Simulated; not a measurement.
# What r²SCAN and CCSD(T) cost for Si4NH9

Si4NH9 (SMILES [SiH3]N1[SiH2][SiH2][SiH2]1) has 14 atoms, and is taken here as neutral and with spin multiplicity 1. A run at the CCSD(T)/def2-SVP level (131 basis functions) took 17 s, on 2 threads of an Arm Neoverse V2. Every run below took under a minute.

Neighbour distances: Si–Si 2.36 Å, Si–N 1.75 to 1.77 Å, Si–H 1.49 Å. Single points, computed with an electronic-structure code. Each one ran with 2 threads of an Arm Neoverse V2.

| Method | Basis | Energy (hartree) | Correlation energy (hartree) | HOMO–LUMO gap (eV) | Dipole (D) | Wall time | Notes |
| --- | --- | --- | --- | --- | --- | --- | --- |
| PBE0 | def2-SVPD (188 functions) | −1217.22111 | – | 6.56 | 0.52 | 9.0 s | also forces |
| MP2 | def2-TZVPP (325 functions) | −1216.24113 | −0.69862 | – | – | 14 s | 21 frozen orbitals |
| CCSD(T) | def2-SVP (131 functions) | −1215.71693 | −0.65585 | – | – | 17 s | 21 frozen orbitals |

No ratio to PBE0/def2-SVPD is drawn for MP2/def2-TZVPP or CCSD(T)/def2-SVP, since the runs differ in settings.

Another geometry was used too. Neighbour distances: Si–Si 2.33 Å, Si–N 1.73 to 1.77 Å, Si–H 1.46 to 1.47 Å. Single point, computed with an electronic-structure code. Settings: def2-SVP (131 functions); no search from other starts. r²SCAN-D4 took 3.9 s on 2 threads of an Arm Neoverse V2. Result: energy −1217.62501 hartree, HOMO–LUMO gap 4.93 eV.

The CCSD(T)/def2-SVP run was launched with `dft run input.yaml --threads 2 --pin off --max-ram 4350MiB --events-out events.jsonl --progress --plain --runs-dir runs`.

Times are wall-clock times, each measured once on a shared host, where other jobs can slow it. The program was a development build of December 2026, and later builds may differ in speed. Unless noted, its times include a search for a lower state from other starts. The results hold for the settings shown, and need not be converged.
